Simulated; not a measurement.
GeSiH7O2F at 2 levels of theory: results, times and hardware

GeSiH7O2F has 12 atoms, and is taken here as neutral and with spin multiplicity 1. A geometry optimisation at the BHLYP/def2-SVP level (127 basis functions) needed 23 s, on 4 threads of an AMD EPYC 9R45 (Zen 5). Every run below took under a minute.

Neighbour distances at the start include: Ge–F 1.72 Å, Ge–O 1.75 to 1.76 Å, Ge–H 1.51 Å, Si–H 1.47 to 1.48 Å. No bond of normal length joins GeH3O2F and SiH4, which come within 1.87 Å. Geometry optimisation, computed with an electronic-structure code. Settings: def2-SVP (127 functions). BHLYP took 23 s on 4 threads of an AMD EPYC 9R45 (Zen 5). Result: energy −2620.37409 hartree, dipole 2.47 D.

Neighbour distances at the start include: Ge–F 1.76 Å, Ge–O 1.79 to 1.80 Å, Ge–H 1.55 Å, Si–H 1.48 to 1.51 Å. No bond of normal length joins GeH3O2F and SiH4, which come within 1.88 Å. Geometry optimisation, run with an electronic-structure code. Settings: def2-SVP (127 functions). revPBE took 22 s on 4 threads of an Intel Xeon 6975P-C (Granite Rapids). Result: energy −2620.20079 hartree, dipole 0.85 D.

The BHLYP run was launched with:
    dft run input.yaml --threads 4 --pin off --max-ram 5120MiB --backend cpu --events-out ev --progress --plain --runs-dir out

Each time is the wall time of a single run on a host shared with other jobs, which makes it rough. The program was a development build of December 2026, and later builds may differ in speed. Unless noted, its times include a search for a lower state from other starts. Results belong to these settings; their convergence is not shown here.
